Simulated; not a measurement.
The cost of calculations on Ag2H2

Ag2H2 has 4 atoms, and is taken here as neutral and with spin multiplicity 1. A run at the CCSD(T)/def2-TZVPP level (140 basis functions) needed 29 s, on 4 threads of an Arm Neoverse V2, building on an earlier run. Every run below took under a minute.

Neighbour distances: Ag–Ag 2.74 Å, Ag–H 1.65 to 1.81 Å. Single points, run with an electronic-structure code. Settings: no search from other starts; core potential; started from an earlier run. Hardware for each run: 4 threads of an Arm Neoverse V2.

Method        Basis                       Energy (hartree)  Correlation energy (hartree)  HOMO–LUMO gap (eV)  Dipole (D)  Wall time  Notes
LDA           def2-TZVP (92 functions)    −294.63026        –                             1.28                –           0.35 s
PBE-D4        def2-TZVP (92 functions)    −295.18428        –                             1.26                –           0.50 s
r²SCAN-D4     def2-TZVP (92 functions)    −295.25736        –                             1.63                6.43        1.4 s      also forces
HF            def2-TZVP (92 functions)    −293.34621        –                             7.45                –           0.25 s
BHLYP-D4      def2-TZVP (92 functions)    −294.95453        –                             4.38                –           0.65 s
CAM-B3LYP-D4  def2-TZVP (92 functions)    −295.08868        –                             4.95                –           0.75 s
LC-ωPBE       def2-TZVP (92 functions)    −295.19624        –                             7.30                –           0.65 s
MP2           def2-TZVP (92 functions)    −294.34827        −1.00206                      –                   –           0.35 s     no frozen orbitals
RPA@PBE       def2-TZVP (92 functions)    −294.62571        −1.33104                      –                   –           1.1 s      no frozen orbitals
CCSD(T)       def2-TZVPD (98 functions)   −294.32598        −0.97948                      –                   –           8.0 s      no frozen orbitals
CCSD(T)       def2-TZVPP (140 functions)  −294.73148        −1.38280                      –                   –           29 s       no frozen orbitals

No ratio to PBE-D4/def2-TZVP is drawn for the higher levels, because of different settings or a start from an earlier run.

The CCSD(T)/def2-TZVPP run was launched with:
    dft run in.yaml --threads 4 --pin off --events-out ev --progress --plain --max-ram 3916MiB

Times are wall-clock times, each measured once on a shared host, where other jobs can slow it. The times of the program are those of a development build of December 2026. Results belong to these settings; their convergence is not shown here.
